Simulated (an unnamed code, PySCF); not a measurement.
# What r²SCAN and CCSD(T) cost for C4H10BFSi

C4H10BFSi (SMILES FB[SiH2]C1CCC1) has 17 atoms, and is taken here as neutral and with spin multiplicity 1. A run at the CCSD(T)/def2-SVP level (152 basis functions) finished in 43 s in the unnamed code, on 4 threads of an Arm Neoverse V1.

Neighbour distances include: Si–C 1.90 Å, B–Si 2.05 Å, B–F 1.33 Å, C–C 1.55 to 1.56 Å. Single points, run with the unnamed code. Hardware for each run: 4 threads of an Arm Neoverse V1.

| Method | Basis | Energy (hartree) | Correlation energy (hartree) | Wall time | Notes |
| --- | --- | --- | --- | --- | --- |
| MP2 | def2-TZVPP (368 functions) | −571.62224 | −1.15042 | 14 s | 11 frozen orbitals |
| CCSD(T) | def2-SVP (152 functions) | −571.08064 | −1.03214 | 43 s | 11 frozen orbitals |

No ratio is drawn from the two times, since the runs differ in settings.

Another geometry was used too. Neighbour distances include: Si–C 1.91 Å, B–Si 1.97 Å, B–F 1.32 Å, C–C 1.53 to 1.54 Å. NMR calculation with field gradients and fields on a grid, run with PySCF 2.14.0 (with in-house routines). Settings: pcSseg-1 (176 functions); density fitting; PBE0. Result: mean C shielding 165.5 ppm, mean H shielding 28.81 ppm, HOMO–LUMO gap 6.02 eV.

Another geometry was used too. Neighbour distances include: Si–C 1.91 Å, B–Si 1.98 Å, B–F 1.32 Å, C–C 1.53 to 1.54 Å. Single point, computed with the unnamed code. Settings: def2-SVP (152 functions); no search from other starts. r²SCAN-D4 took 2.5 s on 4 threads of an Arm Neoverse V1. Result: energy −572.13703 hartree.

The CCSD(T)/def2-SVP run was launched with `dft run input.yaml --threads 4 --pin off --max-ram 7830MiB --events-out events.jsonl --progress --plain --runs-dir runs`.

Each time is the wall time of a single run on a shared host, where other jobs can slow it. The times of the unnamed code are those of a development build of December 2026. Unless noted, its times include a search for a lower state from other starts. Results belong to these settings; their convergence is not shown here.
